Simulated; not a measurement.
# What LDA and CCSD(T) cost for C2H4GaIO

C2H4GaIO has 9 atoms, and is taken here as neutral and with spin multiplicity 1. A run at the CCSD(T)/def2-TZVPP level (247 basis functions) needed 4.9 min, on 4 threads of an Arm Neoverse V2. Every run below took under ten minutes.

Neighbour distances include: Ga–I 2.46 Å, Ga–O 1.82 Å, Ga–C 1.98 to 2.36 Å, C–O 1.43 Å. Single points, computed with an electronic-structure code. Settings: core potential. Hardware for each run: 4 threads of an Arm Neoverse V2.

| Method | Basis | Energy (hartree) | Correlation energy (hartree) | HOMO–LUMO gap (eV) | Dipole (D) | Wall time | Notes |
| --- | --- | --- | --- | --- | --- | --- | --- |
| LDA | def2-TZVPP (247 functions) | −2371.81753 | – | 4.04 | – | 1.2 s |  |
| revPBE-D4 | def2-TZVPP (247 functions) | −2376.39557 | – | 4.19 | – | 2.1 s |  |
| B97M-V | def2-TZVPP (247 functions) | −2376.11330 | – | 4.72 | – | 10 s |  |
| r²SCAN-D4 | def2-TZVPP (247 functions) | −2376.54597 | – | 4.66 | 2.23 | 4.9 s | also forces |
| CAM-B3LYP-D4 | def2-TZVPP (247 functions) | −2376.57763 | – | 8.62 | – | 4.0 s |  |
| HSE06-D4 | def2-TZVPP (247 functions) | −2376.10330 | – | 5.63 | – | 3.8 s |  |
| PBE0-D4 | def2-TZVPP (247 functions) | −2376.11337 | – | 6.39 | – | 3.4 s |  |
| PBE-QIDH | def2-TZVPP (247 functions) | −2375.59621 | – | – | – | 6.5 s | 16 frozen orbitals |
| MP2 | def2-QZVPP (462 functions) | −2374.74539 | −1.75098 | – | – | 22 s | 16 frozen orbitals |
| RPA@PBE | def2-TZVPP (247 functions) | −2374.72412 | −1.85420 | – | – | 7.0 s | 16 frozen orbitals |
| CCSD(T) | def2-TZVPP (247 functions) | −2374.26445 | −1.31820 | – | – | 4.9 min | 16 frozen orbitals |

On like hardware and at like settings, PBE-QIDH/def2-TZVPP took about 5.2 times as long as LDA/def2-TZVPP, RPA@PBE/def2-TZVPP about 5.6 times and CCSD(T)/def2-TZVPP about 240 times. No ratio to LDA/def2-TZVPP is drawn for r²SCAN-D4/def2-TZVPP or MP2/def2-QZVPP, since the runs differ in settings.

The CCSD(T)/def2-TZVPP run was launched with `dft run in.yaml --threads 4 --pin off --events-out ev --progress --plain --max-ram 10444MiB`.

Times are wall-clock times, each measured once on a host shared with other jobs, which makes it rough. The times of the program are those of a development build of December 2026. Unless noted, its times include a search for a lower state from other starts. The results hold for the settings shown, and need not be converged.
